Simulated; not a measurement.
# The cost of calculations on CaSnTe2

The system is a crystal of composition CaSnTe2. A run at the HSE06 level (4 atoms, 4×4×2 k mesh) finished in 39 s, on 4 threads of an Arm Neoverse N1. Every run below took under a minute.

Cell: 4 atoms, space group P4/mmm, edges of 4.509, 4.509 and 6.421 Å, angles of 90°, 32.64 Å³ per atom. Single points with forces and stress, run with an electronic-structure code. Settings: no spin polarisation. Each one ran with 4 threads of an Arm Neoverse N1.
- r²SCAN (plane waves to 500 eV with PAW; 4×4×4 mesh): 7.0 s; gap 0.45 eV, pressure 0.1 GPa
- HSE06 (plane waves to 420 eV with PAW; 4×4×2 mesh; also fields on a grid): 39 s; gap 0.59 eV, pressure 0.5 GPa

No ratio is drawn from the two times, since the runs differ in settings.

The HSE06 run was launched with `dft run input.yaml --threads 4 --pin off --max-ram 3686MiB --backend cpu --events-out ev --progress --plain --runs-dir out`.

Times are wall-clock times, each measured once on a host shared with other jobs, which makes it rough. The program was a development build of December 2026, and later builds may differ in speed. Gaps are read on the k mesh, which can miss the band edges. Results belong to these settings; their convergence is not shown here.
